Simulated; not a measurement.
# C4H13BO: results and run times by method

C4H13BO has 19 atoms, and is taken here as neutral and with spin multiplicity 3, which need not be its ground state. A run at the PBE0-DH/6-31G level (80 basis functions) needed 3.1 s, on 4 threads of an Arm Neoverse V1. Every run below took under a minute.

Neighbour distances include: C–O 1.44 to 1.60 Å, B–O 1.58 Å, B–C 1.50 to 1.77 Å, C–H 0.81 to 1.26 Å. No bond of normal length joins its 6 pieces, which come within 1.42 Å. The geometry need not be a minimum. Single point with forces, run with an electronic-structure code. Settings: def2-SVP (149 functions); unrestricted. B97 took 17 s on 4 threads of an Arm Neoverse V1. Result: energy −259.27803 hartree, dipole 1.34 D.

Another geometry was used too. Neighbour distances include: C–O 1.39 to 1.43 Å, B–O 1.82 Å, B–C 1.56 to 1.71 Å, C–H 0.85 to 1.29 Å. No bond of normal length joins C4H12BO and H, which come within 1.51 Å. The geometry need not be a minimum. Single point, run with an electronic-structure code. Settings: 6-31G (80 functions); unrestricted. PBE0-DH (6 frozen orbitals) took 3.1 s on 4 threads of an Arm Neoverse V1. Result: energy −259.29354 hartree.

The PBE0-DH/6-31G run was launched with `dft run in.yaml --threads 4 --pin off --events-out ev --progress --plain --max-ram 11315MiB`.

Each time is the wall time of a single run on a shared host, where other jobs can slow it. The program was a development build of December 2026, and later builds may differ in speed. Unless noted, its times include a search for a lower state from other starts. The results hold for the settings shown, and need not be converged.
